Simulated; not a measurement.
# C2H6O2Si at 11 levels of theory: results, times and hardware

C2H6O2Si has 11 atoms, and is taken here as neutral and with spin multiplicity 1. A run at the CCSD(T)/def2-TZVPP level (250 basis functions) needed 3.0 min, on 4 threads of an Arm Neoverse V1. Every run below took under five minutes.

Neighbour distances include: Si–O 1.67 Å, Si–C 1.90 to 2.28 Å, C–O 1.41 to 1.45 Å, C–C 1.54 Å. Single points, run with an electronic-structure code. Hardware for each run: 4 threads of an Arm Neoverse V1.

| Method | Basis | Energy (hartree) | Correlation energy (hartree) | HOMO–LUMO gap (eV) | Dipole (D) | Wall time | Notes |
| --- | --- | --- | --- | --- | --- | --- | --- |
| BLYP-D4 | def2-TZVPP (250 functions) | −519.80675 | – | 4.61 | – | 2.3 s |  |
| revPBE-D4 | def2-TZVPP (250 functions) | −519.75005 | – | 4.62 | – | 2.3 s |  |
| B97M-V | def2-TZVPP (250 functions) | −519.73948 | – | 5.21 | – | 11 s |  |
| r²SCAN-D4 | def2-TZVPP (250 functions) | −519.71221 | – | 5.25 | 2.24 | 6.0 s | also forces |
| HSE06-D4 | def2-TZVPP (250 functions) | −519.47023 | – | 6.12 | – | 3.6 s |  |
| PBE0-D4 | def2-TZVPP (250 functions) | −519.48864 | – | 6.90 | – | 3.1 s |  |
| r²SCAN0-D4 | def2-TZVPP (250 functions) | −519.67878 | – | 7.33 | – | 5.5 s |  |
| PBE-QIDH | def2-TZVPP (250 functions) | −519.36549 | – | – | – | 6.5 s | 9 frozen orbitals |
| MP2 | def2-QZVPP (478 functions) | −519.00273 | −0.99692 | – | – | 26 s | 9 frozen orbitals |
| RPA@PBE | def2-TZVPP (250 functions) | −519.42185 | −1.49799 | – | – | 6.5 s | 9 frozen orbitals |
| CCSD(T) | def2-TZVPP (250 functions) | −518.98519 | −0.99944 | – | – | 3.0 min | 9 frozen orbitals |

At the same numerical settings on the same kind of machine, PBE-QIDH/def2-TZVPP took about 2.8 times as long as BLYP-D4/def2-TZVPP, RPA@PBE/def2-TZVPP about 2.8 times and CCSD(T)/def2-TZVPP about 78 times. No ratio to BLYP-D4/def2-TZVPP is drawn for r²SCAN-D4/def2-TZVPP or MP2/def2-QZVPP, since the runs differ in settings.

The CCSD(T)/def2-TZVPP run was launched with `dft run in.yaml --threads 4 --pin off --events-out ev --progress --plain --max-ram 10444MiB`.

Times are wall-clock times, each measured once on a host shared with other jobs, which makes it rough. The program was a development build of December 2026, and later builds may differ in speed. Unless noted, its times include a search for a lower state from other starts. Results belong to these settings; their convergence is not shown here.
